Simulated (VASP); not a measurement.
# Timings for AmTe: PBE, HSE06 and more

The system is a crystal of composition AmTe. A run at the HSE06 level (2 atoms, 6×6×6 k mesh) finished in 50 min in VASP, with 4 MPI ranks on an Intel Xeon Platinum 8559C (Emerald Rapids).

Cell: 2 atoms, space group Pm-3m, edges of 4.002 Å, angles of 90°, 32.05 Å³ per atom. Single points with populations, run with VASP 6.6.1. Settings: spin-polarised.

| Method | Basis | k mesh | Gap (eV) | Pressure (GPa) | Net moment (μB) | Wall time | Hardware | Notes |
| --- | --- | --- | --- | --- | --- | --- | --- | --- |
| LDA+U | PAW (Am, Te), 500 eV | 8×8×8 | none | −4.7 | 6.99 | 92 s | 1 MPI rank, Intel Xeon Platinum 8375C (Ice Lake) | U = 4 eV on Am |
| PBE+U | PAW (Am, Te), 500 eV | 8×8×8 | none | −0.3 | 7.00 | 12 min | 1 MPI rank, Intel Xeon Platinum 8375C (Ice Lake) | U = 4 eV on Am |
| HSE06 | PAW (Am, Te), 450 eV | 6×6×6 | none | −1.8 | 7.00 | 50 min | 4 MPI ranks, Intel Xeon Platinum 8559C (Emerald Rapids) | also fields on a grid |

No ratio to PBE+U is drawn for HSE06, since the runs differ in hardware and settings. The time of HSE06 includes a first step with PBE, which took 21 s.

Each step of the HSE06 run was launched with `mpirun -np 4 vasp_std > vasp.out`.

Times are wall-clock times, each measured once on a shared host, where other jobs can slow it. Some runs may not have reached the lowest state. Results belong to these settings; their convergence is not shown here.
